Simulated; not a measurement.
# How long does RPA@PBE take for CoPt2?

CoPt2 has 3 atoms, and is taken here as neutral and with spin multiplicity 2. A run at the RPA@PBE/def2-TZVP level (125 basis functions) needed 6.5 s, on 4 threads of an Arm Neoverse V2, building on an earlier run. Every run below took under five minutes.

Neighbour distances: Pt–Pt 2.48 Å, Co–Pt 2.42 Å. Single points, run with an electronic-structure code. Settings: unrestricted; no search from other starts; core potential; started from an earlier run. Each run used 4 threads of an Arm Neoverse V2.

| Method | Basis | Energy (hartree) | Correlation energy (hartree) | Wall time | Notes |
| --- | --- | --- | --- | --- | --- |
| LDA | def2-TZVP (125 functions) | −1618.58184 | – | 4.3 s |  |
| BLYP-D4 | def2-TZVP (125 functions) | −1621.54318 | – | 9.0 s |  |
| r²SCAN-D4 | def2-TZVP (125 functions) | −1621.54745 | – | 31 s |  |
| BHLYP-D4 | def2-TZVP (125 functions) | −1621.08866 | – | 30 s |  |
| PBE0-D4 | def2-TZVPD (134 functions) | −1621.19620 | – | 30 s |  |
| ωB97X-V | def2-TZVP (125 functions) | −1621.18269 | – | 90 s |  |
| PBE-QIDH | def2-TZVP (125 functions) | −1620.63611 | – | 59 s | 5 frozen orbitals |
| RPA@PBE | def2-TZVP (125 functions) | −1619.93506 | −1.99056 | 6.5 s | 5 frozen orbitals |

No ratio to LDA/def2-TZVP is drawn for the higher levels, because of different settings or a start from an earlier run. ⟨S²⟩ of the unrestricted determinant reaches 1.90, against 0.75 for a pure spin state.

The RPA@PBE/def2-TZVP run was launched with `dft run in.yaml --threads 4 --pin off --events-out ev --progress --plain --max-ram 3916MiB`.

Each time is the wall time of a single run on a shared host, where other jobs can slow it. The times of the program are those of a development build of December 2026. Results belong to these settings; their convergence is not shown here.
